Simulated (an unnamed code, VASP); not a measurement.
# The cost of calculations on Li3SeF

The system is a crystal of composition Li3SeF. A run at the HSE06 level (5 atoms, 4×4×4 k mesh) finished in 4.4 min in the unnamed code, on 1 thread of an Arm Neoverse V1.

Cell: 5 atoms, space group Pm-3m, edges of 3.997 Å, angles of 90°, 12.77 Å³ per atom. Single points, computed with the unnamed code. Settings: no spin polarisation. Hardware for each run: 1 thread of an Arm Neoverse V1.
- PBE (plane waves to 420 eV with PAW; 6×6×6 mesh; also forces, stress, bands on a path, DOS, Bader charges and populations): 27 s; gap 3.74 eV, pressure 0.0 GPa
- r²SCAN (plane waves to 500 eV with PAW; 6×6×6 mesh; started from an earlier run; also analysis of states): 5.8 s; gap 4.58 eV
- HSE06 (plane waves to 420 eV with PAW; 4×4×4 mesh; also forces, stress, bands on a path, DOS, populations and fields on a grid): 4.4 min; gap 4.82 eV, pressure −1.3 GPa

No ratio to PBE is drawn for r²SCAN or HSE06, since the runs differ in settings.

The cell is the same as above. Single points, run with VASP 6.6.1. Settings: plane waves to 520 eV with PAW (F, Li_sv, Se); no spin polarisation. Each one ran with 1 MPI rank on an Intel Xeon Platinum 8259CL (Cascade Lake).
- PBE (6×6×6 mesh): gap 3.76 eV
- r²SCAN (6×6×6 mesh; also fields on a grid): gap 4.74 eV
- HSE06 (4×4×4 mesh; PRECFOCK = Fast): gap 4.84 eV

The gap is 0.98 eV wider with r²SCAN than with PBE.

The HSE06 (unnamed code) run was launched with `dft run input.yaml --threads 1 --pin off --max-ram 2048MiB --backend cpu --events-out ev --progress --plain --runs-dir out`.

Each time is the wall time of a single run on a shared host, where other jobs can slow it. The unnamed code was a development build of December 2026, and later builds may differ in speed. Gaps are read on the k mesh, which can miss the band edges. Results belong to these settings; their convergence is not shown here.
